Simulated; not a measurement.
# Ca32SiO32 at 2 levels of theory: results, times and hardware

The system is a supercell of composition Ca32SiO32. A run at the HSE06 level (65 atoms, 1×1×1 shifted k mesh) finished in 24 s, on one NVIDIA GB200 GPU and 8 threads of an Arm Neoverse V2. Every run below took under five minutes.

Cell: 65 atoms, edges of 9.535 Å, angles of 90°, 13.34 Å³ per atom. Single point with forces, populations and analysis of states, computed with an electronic-structure code. Settings: plane waves to 420 eV with PAW; a 1×1×1 shifted k mesh; spin-polarised; symmetry off. HSE06 took 24 s on one NVIDIA GB200 GPU and 8 threads of an Arm Neoverse V2. Result: gap 1.61 eV, largest force 0.285 eV/Å, net moment 2.00 μB.

Starting cell: 65 atoms, edges of 9.535 Å, angles of 90°, 13.34 Å³ per atom. Its atoms' positions may differ from those above. Relaxation of the atoms, run with an electronic-structure code. Further output: populations. Settings: plane waves to 420 eV with PAW; a 1×1×1 shifted k mesh; no spin polarisation; symmetry off. PBEsol took 2.5 min on 7 threads of an Arm Neoverse V2. Result: gap 0.23 eV.

The HSE06 run was launched with `dft run in.yaml --threads 8 --pin off --max-ram 118750MiB --runs-dir r --events-out ev --progress --plain --backend cuda --devices 0, --max-vram 170GiB`.

Times are wall-clock times, each measured once on a shared host, where other jobs can slow it. Other jobs may have used the GPU too. The times of the program are those of a development build of December 2026. With spin, its times can include a search for a lower state. Gaps lie between the cell's highest filled and lowest empty level on the k mesh. Results belong to these settings; their convergence is not shown here.
